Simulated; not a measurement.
# What HF and r²SCAN cost for C6H11N

C6H11N (SMILES C=CC1NCC1C) has 18 atoms, and is taken here as neutral and with spin multiplicity 1. A run at the r²SCAN-D4/def2-SVP level (153 basis functions) finished in 2.0 s, on 4 threads of an Arm Neoverse V1.

Neighbour distances: C–N 1.46 to 1.47 Å, C–C 1.32 to 1.55 Å, N–H 1.01 Å, C–H 1.08 to 1.10 Å. Single points, run with an electronic-structure code. Each run used 4 threads of an Arm Neoverse V1.

| Method | Basis | Energy (hartree) | Wall time | Notes |
| --- | --- | --- | --- | --- |
| r²SCAN-D4 | def2-SVP (153 functions) | −289.55630 | 2.0 s | no search from other starts |
| HF | STO-3G (46 functions) | −284.52132 | 0.20 s |  |

No cost ratio is given, since the runs differ in settings.

The r²SCAN-D4/def2-SVP run was launched with `dft run input.yaml --threads 4 --pin off --max-ram 7830MiB --events-out events.jsonl --progress --plain --runs-dir runs`.

Times are wall-clock times, each measured once on a host shared with other jobs, which makes it rough. The program was a development build of December 2026, and later builds may differ in speed. Unless noted, its times include a search for a lower state from other starts. Results belong to these settings; their convergence is not shown here.
